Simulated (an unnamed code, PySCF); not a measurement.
# How long does RPA@PBE take for BSi2NH10?

BSi2NH10 (SMILES [NH3+][BH2-][SiH2][SiH3]) has 14 atoms, and is taken here as neutral and with spin multiplicity 1. A run at the RPA@PBE/aug-cc-pVTZ level (422 basis functions) finished in 9.9 s in the unnamed code, on 4 threads of an Intel Xeon 6975P-C (Granite Rapids).

Neighbour distances include: Si–Si 2.35 Å, B–Si 2.03 Å, B–N 1.63 Å, Si–H 1.50 to 1.51 Å. NMR calculations, run with PySCF 2.14.0 (with in-house routines). Settings: pcSseg-2 (298 functions); density fitting.

| Method | Mean H shielding (ppm) | HOMO–LUMO gap (eV) |
| --- | --- | --- |
| BLYP | 28.26 | 4.21 |
| PBE | 28.03 | 4.36 |
| B3LYP | 28.33 | 5.69 |
| PBE0 | 28.18 | 6.21 |

With matching settings and hardware, B3LYP took about as long as BLYP. No ratio to BLYP is drawn for PBE0, since the runs differ in hardware.

Another geometry was used too. Neighbour distances include: Si–Si 2.32 Å, B–Si 1.98 Å, B–N 1.66 Å, Si–H 1.46 to 1.49 Å. Single point, computed with the unnamed code. Settings: aug-cc-pVTZ (422 functions). RPA@PBE (12 frozen orbitals) took 9.9 s on 4 threads of an Intel Xeon 6975P-C (Granite Rapids). Result: energy −663.97814 hartree, correlation energy −1.16406 hartree.

The RPA@PBE/aug-cc-pVTZ run was launched with `dft run input.yaml --threads 4 --pin off --max-ram 10800MiB --backend cpu --events-out ev --progress --plain --runs-dir out`.

Times are wall-clock times, each measured once on a host shared with other jobs, which makes it rough. The unnamed code was a development build of December 2026, and later builds may differ in speed. Unless noted, its times include a search for a lower state from other starts. Results belong to these settings; their convergence is not shown here.
